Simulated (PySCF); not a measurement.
# Timings for C4H9NO: B97-D, B3LYP and more

C4H9NO (SMILES CCNC(C)=O) has 15 atoms, and is taken here as neutral and with spin multiplicity 1. An NMR calculation at the B3LYP/pcSseg-1 level (147 basis functions) needed 7.4 s in PySCF, on 1 thread of an AMD EPYC 9B45 (Zen 5).

Neighbour distances include: C–O 1.22 Å, C–N 1.36 to 1.44 Å, C–C 1.51 to 1.52 Å, N–H 1.01 Å. NMR calculations, computed with PySCF 2.14.0 (with in-house routines). Settings: pcSseg-1 (147 functions); density fitting. Each one ran with 1 thread of an AMD EPYC 9B45 (Zen 5).
- B97-D: 12 s; mean C shielding 119.7 ppm, mean H shielding 29.27 ppm, HOMO–LUMO gap 5.43 eV
- KT2: 13 s; mean C shielding 125.0 ppm, mean H shielding 29.07 ppm, HOMO–LUMO gap 5.56 eV
- B3LYP: 7.4 s; mean C shielding 117.4 ppm, mean H shielding 29.26 ppm, HOMO–LUMO gap 7.48 eV
- PBE0: 7.3 s; mean C shielding 123.3 ppm, mean H shielding 29.15 ppm, HOMO–LUMO gap 8.03 eV
- mPW1PW91: 7.5 s; mean C shielding 122.2 ppm, mean H shielding 29.20 ppm, HOMO–LUMO gap 8.05 eV

On like hardware and at like settings, PBE0 took about 0.59 times as long as B97-D. A ratio under one can come from fewer iterations or a quieter host.

Times are wall-clock times, each measured once on a shared host, where other jobs can slow it. The results hold for the settings shown, and need not be converged.
